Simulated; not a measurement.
# W18CS36 at 4 levels of theory: results, times and hardware

The system is a supercell of composition W18CS36 with a charge of +1 per cell. A run at the HSE06 level (55 atoms, 1×1×1 shifted k mesh) took 3.6 min, on 8 threads of an Intel Xeon 6975P-C (Granite Rapids), building on an earlier run. Every run below took under five minutes.

Cell: 55 atoms, edges of 9.381, 9.381 and 12.165 Å, angles of 90°, 90° and 120°, 16.86 Å³ per atom. Single points with forces, computed with an electronic-structure code. Settings: a 1×1×1 shifted k mesh; spin-polarised; total moment held. Hardware for each run: 8 threads of an Intel Xeon 6975P-C (Granite Rapids).
- LDA (plane waves to 420 eV with PAW (an earlier set)): 14 s; gap 0.24 eV, largest force 0.452 eV/Å, net moment 1.00 μB
- PBE (plane waves to 550 eV with PAW (an earlier set)): 16 s; gap 0.36 eV, largest force 0.014 eV/Å, net moment 1.00 μB
- r²SCAN (plane waves to 500 eV with PAW (an earlier set)): 26 s; gap 0.66 eV, largest force 0.328 eV/Å, net moment 1.00 μB
- HSE06 (plane waves to 420 eV with PAW (an earlier set); started from an earlier run; also populations, field gradients and analysis of states): 3.6 min; largest force 0.540 eV/Å

No ratio to PBE is drawn for r²SCAN or HSE06, since the runs differ in settings. At one k point in this cell, the results of HSE06 may be off.

The HSE06 run was launched with `dft run input.yaml --threads 8 --pin off --max-ram 18841MiB --backend cpu --events-out ev --progress --plain --runs-dir out`.

Each time is the wall time of a single run on a host shared with other jobs, which makes it rough. The times of the program are those of a development build of December 2026. With spin, its times can include a search for a lower state. Gaps lie between the cell's highest filled and lowest empty level on the k mesh. The 1×1×1 mesh is coarse, and a denser one would cost more. The results hold for the settings shown, and need not be converged.
